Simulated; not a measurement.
Timings for Si4Cl2: PBE, PBE0 and more

Si4Cl2 has 6 atoms, and is taken here as neutral and with spin multiplicity 3, which need not be its ground state. A run at the PBE0-D4/def2-TZVP level (222 basis functions) finished in 52 s, on 4 threads of an Arm Neoverse N1. Every run below took under a minute.

Neighbour distances: Si–Cl 2.44 to 2.45 Å, Si–Si 2.37 to 2.64 Å. Single points, computed with an electronic-structure code. Settings: def2-TZVP (222 functions); unrestricted; no search from other starts. Each one ran with 4 threads of an Arm Neoverse N1.

Method     Energy (hartree)  Wall time  Notes
PBE-D4     −2077.45133       22 s       started from an earlier run
r²SCAN-D4  −2078.21062       32 s       started from an earlier run
PBE0-D4    −2077.60240       52 s

No ratio to PBE-D4 is drawn for r²SCAN-D4 or PBE0-D4, because of different settings or a start from an earlier run.

The PBE0-D4 run was launched with:
    dft run in.yaml --threads 4 --pin off --events-out ev --progress --plain --max-ram 4787MiB

Each time is the wall time of a single run on a host shared with other jobs, which makes it rough. The times of the program are those of a development build of December 2026. Results belong to these settings; their convergence is not shown here.
